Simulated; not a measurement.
The cost of calculations on CH3MgN

CH3MgN (SMILES C=[N][MgH]) has 6 atoms, and is taken here as neutral and with spin multiplicity 1. A run at the CCSD(T)/def2-TZVPP level (136 basis functions) took 12 s, on 2 threads of an Arm Neoverse V2. Every run below took under a minute.

Neighbour distances: Mg–N 1.87 Å, C–N 1.24 Å, Mg–H 1.69 Å, C–H 1.11 Å. Single points, run with an electronic-structure code. Settings: def2-TZVPP (136 functions). Hardware for each run: 2 threads of an Arm Neoverse V2.

Method     Energy (hartree)  Correlation energy (hartree)  HOMO–LUMO gap (eV)  Wall time  Notes
PBE-D4     −294.49808        –                             –                   0.85 s
r²SCAN-D4  −294.65727        –                             –                   1.9 s
B3LYP-D4   −294.77530        –                             –                   1.1 s
PBE0-D4    −294.52002        –                             4.88                1.1 s
ωB97M-V    −294.68911        –                             –                   3.9 s
CCSD(T)    −294.28840        −0.61035                      –                   12 s       3 frozen orbitals

On like hardware and at like settings, ωB97M-V took about 2.1 times as long as r²SCAN-D4, and CCSD(T) about 6.2 times.

The CCSD(T) run was launched with:
    dft run in.yaml --threads 2 --pin off --events-out ev --progress --plain --max-ram 4352MiB

Times are wall-clock times, each measured once on a shared host, where other jobs can slow it. The program was a development build of December 2026, and later builds may differ in speed. Unless noted, its times include a search for a lower state from other starts. Results belong to these settings; their convergence is not shown here.
